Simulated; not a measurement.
# How long does PBE0 take for AlSi2H6OF?

AlSi2H6OF (SMILES [F][Al]([SiH3])[O][SiH3]) has 11 atoms, and is taken here as neutral and with spin multiplicity 3, which need not be its ground state. A run at the PBE0/def2-SVPD level (166 basis functions) needed 6.9 s, on 2 threads of an Intel Xeon 6975P-C (Granite Rapids).

Neighbour distances include: Al–Si 2.43 Å, Al–F 1.67 Å, Si–O 1.65 Å, Al–O 1.69 Å. Single point, run with an electronic-structure code. Settings: def2-SVPD (166 functions); unrestricted. PBE0 took 6.9 s on 2 threads of an Intel Xeon 6975P-C (Granite Rapids). Result: energy −999.15112 hartree.

Another geometry was used too. Neighbour distances include: Al–Si 2.40 Å, Al–F 1.66 Å, Si–O 1.63 Å, Al–O 1.68 Å. Single point, run with an electronic-structure code. Settings: def2-SVP (112 functions); unrestricted; no search from other starts. r²SCAN-D4 took 2.3 s on 2 threads of an Intel Xeon 6975P-C (Granite Rapids). Result: energy −999.50885 hartree.

The PBE0/def2-SVPD run was launched with `dft run input.yaml --threads 2 --pin off --max-ram 4350MiB --events-out events.jsonl --progress --plain --runs-dir runs`.

Times are wall-clock times, each measured once on a host shared with other jobs, which makes it rough. The program was a development build of December 2026, and later builds may differ in speed. Unless noted, its times include a search for a lower state from other starts. The results hold for the settings shown, and need not be converged.
